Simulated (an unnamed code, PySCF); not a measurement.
How long does CCSDT take for Si2H4?

Si2H4 has 6 atoms, and is taken here with a charge of +1 and with spin multiplicity 2. A run at the CCSDT/STO-3G level (22 basis functions) needed 1.8 s in PySCF, on 1 thread of an Arm Neoverse V1. Every run below took under ten seconds.

Neighbour distances: Si–Si 2.20 Å, Si–H 1.47 Å. Single points, computed with PySCF 2.14.0. Settings: STO-3G (22 functions); unrestricted. Hardware for each run: 1 thread of an Arm Neoverse V1.

Method   Energy (hartree)  Correlation energy (hartree)  Wall time  Notes
PBE      −574.03888        –                             5.1 s
SVWN5    −571.95529        –                             3.3 s
r²SCAN   −574.32242        –                             8.1 s
B3LYP    −574.37932        –                             6.9 s
M06-2X   −574.38301        –                             8.4 s
PBE0     −574.13027        –                             5.1 s
B2PLYP   −574.08352        –                             5.4 s      10 frozen orbitals
MP2      −573.34388        −0.06814                      0.89 s     10 frozen orbitals
CISD     −573.37209        −0.09636                      0.95 s     10 frozen orbitals
CCSD(T)  −573.37930        −0.10357                      0.99 s     10 frozen orbitals
CCSDT    −573.37991        −0.10418                      1.8 s      10 frozen orbitals

With matching settings and hardware, r²SCAN took about 1.6 times as long as PBE, PBE0 about as long and B2PLYP about 1.1 times. No ratio to PBE is drawn for some of the others, because of a very short run. CCSDT lies 0.61 millihartree below CCSD(T).

Another geometry was used too. Neighbour distances: Si–Si 2.24 Å, Si–H 1.47 Å. Single points, computed with the unnamed code. Settings: def2-TZVPP; unrestricted. Each one ran with 4 threads of an Intel Xeon Platinum 8375C (Ice Lake).

Method     Energy (hartree)  Correlation energy (hartree)  Notes
PBE-D4     −580.74162        –
r²SCAN-D4  −580.98876        –
B3LYP-D4   −581.09659        –
B2PLYP     −580.79746        –                             10 frozen orbitals
CCSD(T)    −580.14210        −0.25179                      10 frozen orbitals

No ratio to PBE-D4 is drawn for the higher levels, because of different settings or searches for a lower state.

The CCSDT/STO-3G run was launched with:
    OMP_NUM_THREADS=1 python input.py

Times are wall-clock times, each measured once on a host shared with other jobs, which makes it rough. Results belong to these settings; their convergence is not shown here.
